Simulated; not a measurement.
BOF: results and run times by method

BOF has 3 atoms, and is taken here as neutral and with spin multiplicity 5, which need not be its ground state. A run at the CCSD(T)/def2-QZVPP level (171 basis functions) finished in 19 s, on 4 threads of an Arm Neoverse V2. Every run below took under five minutes.

Neighbour distances: B–F 1.31 Å, B–O 1.37 Å. Single points, run with an electronic-structure code. Settings: unrestricted.

Method    Basis                       Energy (hartree)  Correlation energy (hartree)  Dipole (D)  Wall time  Hardware                                            Notes
PBE       cc-pVDZ (42 functions)      −199.36885        –                             –           2.0 s      1 thread, Arm Neoverse V1
B97M-V    cc-pVDZ (42 functions)      −199.52317        –                             –           3.5 s      1 thread, Arm Neoverse V1
r²SCAN    cc-pVDZ (42 functions)      −199.49368        –                             2.35        2.2 s      1 thread, Arm Neoverse V1                           also forces
HF        cc-pVDZ (42 functions)      −198.73652        –                             –           0.27 s     1 thread, Arm Neoverse V1
B3LYP     cc-pVDZ (42 functions)      −199.57442        –                             –           1.3 s      1 thread, Arm Neoverse V1
PBE0      cc-pVDZ (42 functions)      −199.37028        –                             2.66        1.4 s      1 thread, Arm Neoverse V1                           also forces
r²SCANh   cc-pVDZ (42 functions)      −199.48286        –                             –           2.3 s      1 thread, Arm Neoverse V1
B2PLYP    cc-pVDZ (42 functions)      −199.40907        –                             –           1.4 s      1 thread, Arm Neoverse V1                           3 frozen orbitals
MP2       def2-SVP (42 functions)     −198.90468        −0.33937                      –           0.48 s     1 thread, Arm Neoverse V1                           no frozen orbitals; also forces
RPA@PBE   cc-pVDZ (42 functions)      −199.27791        −0.61538                      –           2.1 s      1 thread, Arm Neoverse V1                           3 frozen orbitals
CCSD(T)   cc-pVDZ (42 functions)      −199.10444        −0.36792                      –           6.0 s      1 thread, Arm Neoverse V1                           3 frozen orbitals; also forces
CCSD(T)   def2-TZVPP (93 functions)   −199.30510        −0.48396                      –           6.0 s      1 × NVIDIA H100 + 2 threads, AMD EPYC 7R13 (Zen 3)  3 frozen orbitals
CCSD(T)   def2-QZVPP (171 functions)  −199.35714        −0.52598                      –           19 s       4 threads, Arm Neoverse V2                          3 frozen orbitals
CCSDT(Q)  cc-pVDZ (42 functions)      −199.10640        −0.36987                      –           60 s       1 thread, Arm Neoverse V1                           3 frozen orbitals

No ratio to PBE/cc-pVDZ is drawn for the higher levels, because of different hardware or settings or searches for a lower state. CCSDT(Q)/cc-pVDZ lies 1.96 millihartree below CCSD(T)/cc-pVDZ.

The CCSD(T)/def2-QZVPP run was launched with:
    dft run in.yaml --threads 4 --pin off --events-out ev --progress --plain --max-ram 9574MiB

Times are wall-clock times, each measured once on a shared host, where other jobs can slow it. Other jobs may have used the GPU too. The program was a development build of December 2026, and later builds may differ in speed. Unless noted, its times include a search for a lower state from other starts. Results belong to these settings; their convergence is not shown here.
